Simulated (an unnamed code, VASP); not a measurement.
# ZrZnF6 at 2 levels of theory: results, times and hardware

The system is a crystal of composition ZrZnF6. A relaxation of cell and atoms at the r²SCAN+rVV10 level (8 atoms, 6×6×6 k mesh) finished in 69 min in VASP, with 1 MPI rank on an Intel Xeon Platinum 8481C (Sapphire Rapids).

Starting cell: 8 atoms, space group R-3m, edges of 4.383 Å, angles of 93.2°, 10.47 Å³ per atom. Relaxation of cell and atoms, computed with VASP 6.6.1. Settings: plane waves to 660 eV with PAW (F, Zn, Zr_sv); a 6×6×6 k mesh; no spin polarisation. r²SCAN+rVV10 took 69 min with 1 MPI rank on an Intel Xeon Platinum 8481C (Sapphire Rapids). Result: relaxed volume 10.40 Å³/atom, gap 2.91 eV.

The time of r²SCAN+rVV10 includes a first relaxation with PBE, which took 13 min.

Starting cell: 8 atoms, space group P1, edges of 4.331, 4.297 and 4.346 Å, angles of 92.4°, 93.2° and 93.2°, 10.07 Å³ per atom. Relaxation of cell and atoms, computed with the unnamed code. Settings: plane waves to 420 eV with PAW; a 4×4×4 k mesh; no spin polarisation. PBEsol result: relaxed volume 13.68 Å³/atom, gap 6.21 eV.

Each step of the r²SCAN+rVV10 run was launched with `mpirun -np 1 vasp_std > vasp.out`.

Each time is the wall time of a single run on a host shared with other jobs, which makes it rough. Gaps are read on the k mesh, which can miss the band edges. Results belong to these settings; their convergence is not shown here.
